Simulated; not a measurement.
# Timings for BN2H5ClF: PBE and PBE0

BN2H5ClF has 10 atoms, and is taken here as neutral and with spin multiplicity 1. A geometry optimisation at the PBE0/6-31G* level (89 basis functions) needed 25 s, on 2 threads of an Intel Xeon Platinum 8488C (Sapphire Rapids).

Neighbour distances at the start: B–F 1.34 Å, B–N 1.40 to 1.49 Å, Cl–H 1.33 Å, N–H 1.01 Å. No bond of normal length joins BN2H4F and HCl, which come within 2.25 Å. Geometry optimisation, run with an electronic-structure code. Settings: 6-31G* (89 functions). PBE0 took 25 s on 2 threads of an Intel Xeon Platinum 8488C (Sapphire Rapids). Result: energy −697.12285 hartree, dipole 4.43 D.

Neighbour distances at the start: B–F 1.35 Å, B–N 1.42 Å, Cl–H 1.34 Å, N–H 1.02 Å. No bond of normal length joins BN2H4F and HCl, which come within 2.11 Å. Geometry optimisation, computed with an electronic-structure code. Settings: def2-SVP (99 functions). PBE-D4 took 19 s on 2 threads of an Arm Neoverse V1. Result: energy −696.78029 hartree, dipole 3.22 D.

The PBE0/6-31G* run was launched with `dft run input.yaml --threads 2 --pin off --max-ram 3072MiB --backend cpu --events-out ev --progress --plain --runs-dir out`.

Each time is the wall time of a single run on a host shared with other jobs, which makes it rough. The program was a development build of December 2026, and later builds may differ in speed. Unless noted, its times include a search for a lower state from other starts. The results hold for the settings shown, and need not be converged.
